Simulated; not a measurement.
# What PBE and G₀W₀@r²SCAN cost for CdTe

The system is a crystal of composition CdTe. A run at the G₀W₀@r²SCAN level (4 atoms, 6×6×2 k mesh) finished in 13 min, on 2 threads of an Intel Xeon Platinum 8488C (Sapphire Rapids).

Cell: 4 atoms, space group P6_3mc, edges of 4.634, 4.634 and 7.596 Å, angles of 90°, 90° and 120°, 35.32 Å³ per atom. Single points, run with an electronic-structure code. Settings: no spin polarisation.

| Method | Basis | k mesh | Gap (eV) | Pressure (GPa) | Wall time | Hardware | Notes |
| --- | --- | --- | --- | --- | --- | --- | --- |
| PBE | PAW, 420 eV | 6×6×4 | 0.70 | 1.0 | 6.9 s | 4 threads, Arm Neoverse V2 | also forces, stress and bands on a path |
| r²SCAN | PAW, 500 eV | 6×6×4 | 1.21 | 0.0 | 12 s | 4 threads, Arm Neoverse V2 | also forces, stress and bands on a path |
| HSE06 | PAW, 420 eV | 6×6×2 | 1.55 | 0.0 | 2.5 min | 4 threads, Arm Neoverse V2 | also forces, stress, bands on a path and fields on a grid |
| PBE0 | PAW, 420 eV | 6×6×2 | 2.14 | −0.1 | 12 min | 2 threads, Arm Neoverse V1 | also forces, stress and bands on a path |
| G₀W₀@r²SCAN | PAW, 500 eV | 6×6×2 | 1.64 | – | 13 min | 2 threads, Intel Xeon Platinum 8488C (Sapphire Rapids) | 229 empty bands; screening to 80 eV; contour deformation |

No ratio to PBE is drawn for the higher levels, since the runs differ in hardware or settings. The 1.64 eV of G₀W₀@r²SCAN is a quasiparticle gap; its starting point has 1.21 eV.

Starting cell: 4 atoms, space group Cmc2_1, edges of 4.676, 4.676 and 7.637 Å, angles of 90°, 90° and 119.4°, 36.38 Å³ per atom. Relaxations of cell and atoms, computed with an electronic-structure code. Settings: no spin polarisation.

| Method | Basis | k mesh | Relaxed volume (Å³/atom) | Gap (eV) | Wall time | Hardware | Notes |
| --- | --- | --- | --- | --- | --- | --- | --- |
| PBE-D3(BJ) | PAW (an earlier set), 420 eV | 10×10×6 | 34.63 | 0.75 | 2.7 min | 2 threads, Intel Xeon at 2.3 GHz |  |
| r²SCAN | PAW (an earlier set), 500 eV | 8×8×4 | 35.30 | 1.20 | 7.6 min | 2 threads, AMD EPYC (Zen 3) | also fields on a grid |

No cost ratio is given, since the runs differ in hardware and settings.

The G₀W₀@r²SCAN run was launched with `dft run input.yaml --threads 2 --pin off --max-ram 3686MiB --backend cpu --events-out ev --progress --plain --runs-dir out`.

Times are wall-clock times, each measured once on a host shared with other jobs, which makes it rough. The program was a development build of December 2026, and later builds may differ in speed. Gaps are read on the k mesh, which can miss the band edges. Results belong to these settings; their convergence is not shown here.
